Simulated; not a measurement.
# Timings for NaLiCl: HF and PBE0

NaLiCl has 3 atoms, and is taken here with a charge of +1 and with spin multiplicity 1. A run at the PBE0-D4/def2-SVPD level (57 basis functions) needed 1.3 s, on 1 thread of an Arm Neoverse V1. Every run below took under ten seconds.

Neighbour distances: Na–Cl 2.81 Å. No bond of normal length joins NaCl and Li, which come within 3.49 Å. Single points with forces, run with an electronic-structure code.
- HF (def2-TZVPD, 98 functions): 0.97 s on 1 thread of an Arm Neoverse V2; energy −628.72308 hartree
- PBE0-D4 (def2-SVPD, 57 functions): 1.3 s on 1 thread of an Arm Neoverse V1; energy −629.41999 hartree

No ratio is drawn from the two times, since the runs differ in hardware and settings.

The PBE0-D4/def2-SVPD run was launched with `dft run input.yaml --threads 1 --pin off --max-ram 2560MiB --backend cpu --events-out ev --progress --plain --runs-dir out`.

Times are wall-clock times, each measured once on a host shared with other jobs, which makes it rough. The times of the program are those of a development build of December 2026. Unless noted, its times include a search for a lower state from other starts. The results hold for the settings shown, and need not be converged.
